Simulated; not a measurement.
CH4I4OTi: results and run times by method

CH4I4OTi has 11 atoms, and is taken here as neutral and with spin multiplicity 1. A run at the CCSD(T)/def2-TZVPP level needed 2.2 min, on one NVIDIA H100 GPU and 2 threads of an AMD EPYC 7R13 (Zen 3).

Neighbour distances include: Ti–I 2.56 to 2.62 Å, Ti–O 2.22 Å, C–O 1.42 Å, O–H 0.97 Å. Single points, run with an electronic-structure code. Settings: def2-TZVPP; core potential. Each run used one NVIDIA H100 GPU and 2 threads of an AMD EPYC 7R13 (Zen 3).

Method     Energy (hartree)  Dipole (D)  Wall time  Notes
LDA        −2151.75514       3.89        5.4 s      also forces
PBE-D4     −2155.96252       3.87        6.6 s      also forces
B97M-V     −2156.03929       3.91        8.7 s      also forces
r²SCAN-D4  −2156.72806       4.07        7.1 s      also forces
B3LYP-D4   −2156.75669       4.10        5.8 s      also forces
PBE0-D4    −2156.06580       4.11        5.4 s      also forces
ωB97M-V    −2156.13946       4.26        7.6 s      also forces
PBE-QIDH   −2155.32844       –           8.9 s
MP2        −2153.26792       –           4.4 s
CCSD(T)    −2153.21913       –           2.2 min

No ratio to PBE-D4 is drawn for the higher levels, because of different settings or a GPU on a shared host.

Each time is the wall time of a single run on a host shared with other jobs, which makes it rough. Other jobs may have used the GPU too. The program was a development build of December 2026, and later builds may differ in speed. Unless noted, its times include a search for a lower state from other starts. The results hold for the settings shown, and need not be converged.
